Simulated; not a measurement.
# What PBE and CCSD(T) cost for BO2

BO2 (SMILES O=B[O-]) has 3 atoms, and is taken here with a charge of −1 and with spin multiplicity 1. A run at the CCSD(T)/def2-QZVPPD level (192 basis functions) needed 8.6 s, on 4 threads of an Arm Neoverse N1. Every run below took under ten seconds.

Neighbour distances: B–O 1.26 Å. Single points, run with an electronic-structure code. Each one ran with 4 threads of an Arm Neoverse N1.

| Method | Basis | Energy (hartree) | Correlation energy (hartree) | Wall time | Notes |
| --- | --- | --- | --- | --- | --- |
| LDA | def2-TZVPPD | −174.19694 | – | 0.38 s |  |
| PBE-D4 | def2-TZVPPD | −175.34291 | – | 0.58 s |  |
| r²SCAN-D4 | def2-TZVPPD | −175.44293 | – | 1.3 s |  |
| B3LYP-D4 | def2-TZVPPD | −175.54334 | – | 0.80 s |  |
| PBE0-D4 | def2-SVPD (66 functions) | −175.14340 | – | 0.38 s |  |
| ωB97M-V | def2-TZVPPD | −175.48904 | – | 2.4 s |  |
| B2PLYP | def2-TZVPPD | −175.42291 | – | 1.3 s | 3 frozen orbitals |
| CCSD(T) | def2-TZVPPD | −175.21264 | −0.59044 | 2.2 s | 3 frozen orbitals |
| CCSD(T) | def2-QZVPPD (192 functions) | −175.26068 | −0.63083 | 8.6 s | 3 frozen orbitals |

On like hardware and at like settings, ωB97M-V/def2-TZVPPD took about 1.8 times as long as r²SCAN-D4/def2-TZVPPD, B2PLYP/def2-TZVPPD about as long and CCSD(T)/def2-TZVPPD about 1.7 times. No ratio to r²SCAN-D4/def2-TZVPPD is drawn for B3LYP-D4/def2-TZVPPD, PBE0-D4/def2-SVPD or CCSD(T)/def2-QZVPPD, because of different settings or a very short run.

The CCSD(T)/def2-QZVPPD run was launched with `dft run input.yaml --threads 4 --pin off --max-ram 10240MiB --backend cpu --events-out ev --progress --plain --runs-dir out`.

Times are wall-clock times, each measured once on a shared host, where other jobs can slow it. The times of the program are those of a development build of December 2026. Unless noted, its times include a search for a lower state from other starts. The results hold for the settings shown, and need not be converged.
